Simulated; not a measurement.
# The cost of calculations on Cd10H30Se10

Cd10H30Se10 has 50 atoms, and is taken here with a charge of −1 and with spin multiplicity 2. A run at the PBE0-D4/def2-TZVP level (1060 basis functions) needed 21 s, on one NVIDIA H100 GPU and 11 threads of an AMD EPYC 7R13 (Zen 3). Every run below took under a minute.

Neighbour distances include: Cd–Cd 3.21 to 3.25 Å, Cd–Se 2.65 to 3.20 Å, Cd–H 1.67 to 2.00 Å, Se–H 1.47 to 1.86 Å. No bond of normal length joins Cd10H24Se10, H2, H2 and H2, which come within 2.83 Å. Single points, computed with an electronic-structure code. Settings: def2-TZVP (1060 functions); unrestricted; no search from other starts; density fitting; core potential. Hardware for each run: one NVIDIA H100 GPU and 11 threads of an AMD EPYC 7R13 (Zen 3).

| Method | Energy (hartree) | Wall time | Notes |
| --- | --- | --- | --- |
| PBE-D4 | −25707.91573 | 8.5 s | started from an earlier run |
| PBE0-D4 | −25708.60108 | 21 s |  |
| r²SCANh-D4 | −25711.78327 | 22 s | started from an earlier run |

No ratio to PBE-D4 is drawn for PBE0-D4 or r²SCANh-D4, because of different settings or a start from an earlier run. The highest filled level lies above zero in at least one run, where the extra charge is then held only by the finite basis.

The PBE0-D4 run was launched with `dft run in.yaml --threads 11 --pin off --events-out ev --progress --plain --max-ram 110592MiB --backend cuda --devices 0, --max-vram 75GiB`.

Each time is the wall time of a single run on a host shared with other jobs, which makes it rough. The times of the program are those of a development build of December 2026. Results belong to these settings; their convergence is not shown here.
